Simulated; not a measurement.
# GeSi2 at 2 levels of theory: results, times and hardware

The system is a crystal of composition GeSi2. A run at the r²SCAN level (6 atoms, 12×12×12 k mesh) took 32 s, on 1 thread of an Intel Xeon 6975P-C (Granite Rapids).

Cell: 6 atoms, space group I4_1/amd, edges of 8.782 Å, angles of 154.2°, 154.2° and 36.9°, 21.41 Å³ per atom. Single points with forces and stress, run with an electronic-structure code. Settings: a 12×12×12 k mesh; no spin polarisation. Each run used 1 thread of an Intel Xeon 6975P-C (Granite Rapids).
- PBE (plane waves to 420 eV with PAW; also bands on a path, DOS, Bader charges, populations and fields on a grid): 2.2 min; gap 0.49 eV, pressure 0.0 GPa, largest force 0.004 eV/Å
- r²SCAN (plane waves to 500 eV with PAW): 32 s; gap 0.68 eV, pressure −2.0 GPa, largest force 0.083 eV/Å

No ratio is drawn from the two times, since the runs differ in settings.

The r²SCAN run was launched with `dft run input.yaml --threads 1 --pin off --max-ram 2560MiB --backend cpu --events-out ev --progress --plain --runs-dir out`.

Times are wall-clock times, each measured once on a host shared with other jobs, which makes it rough. The program was a development build of December 2026, and later builds may differ in speed. Gaps are read on the k mesh, which can miss the band edges. The results hold for the settings shown, and need not be converged.
